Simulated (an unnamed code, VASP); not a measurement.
# What r²SCAN cost for Cs3LiH4

The system is a crystal of composition Cs3LiH4. A relaxation of cell and atoms at the r²SCAN+rVV10 level (8 atoms, 6×4×4 k mesh) took 52 s in the unnamed code, on 4 threads of an Arm Neoverse V1.

Starting cell: 8 atoms, space group Pmmm, edges of 3.944, 5.993 and 8.546 Å, angles of 90°, 25.25 Å³ per atom. Relaxation of cell and atoms, computed with the unnamed code. Settings: plane waves to 500 eV with PAW; a 6×4×4 k mesh; no spin polarisation. r²SCAN+rVV10 took 52 s on 4 threads of an Arm Neoverse V1. Result: relaxed volume 25.78 Å³/atom, gap 1.85 eV.

The cell is the same as at the start above. Single point with forces and stress, run with VASP 6.6.1. Settings: plane waves to 750 eV with PAW (Cs_sv, H, Li_sv); a 6×4×4 k mesh; no spin polarisation; PBEsol. Result: gap 1.28 eV, pressure 0.1 GPa, largest force 0.007 eV/Å.

The r²SCAN+rVV10 run was launched with `dft run input.yaml --threads 4 --pin off --max-ram 4608MiB --backend cpu --events-out ev --progress --plain --runs-dir out`.

Times are wall-clock times, each measured once on a host shared with other jobs, which makes it rough. The unnamed code was a development build of December 2026, and later builds may differ in speed. Gaps are read on the k mesh, which can miss the band edges. Results belong to these settings; their convergence is not shown here.
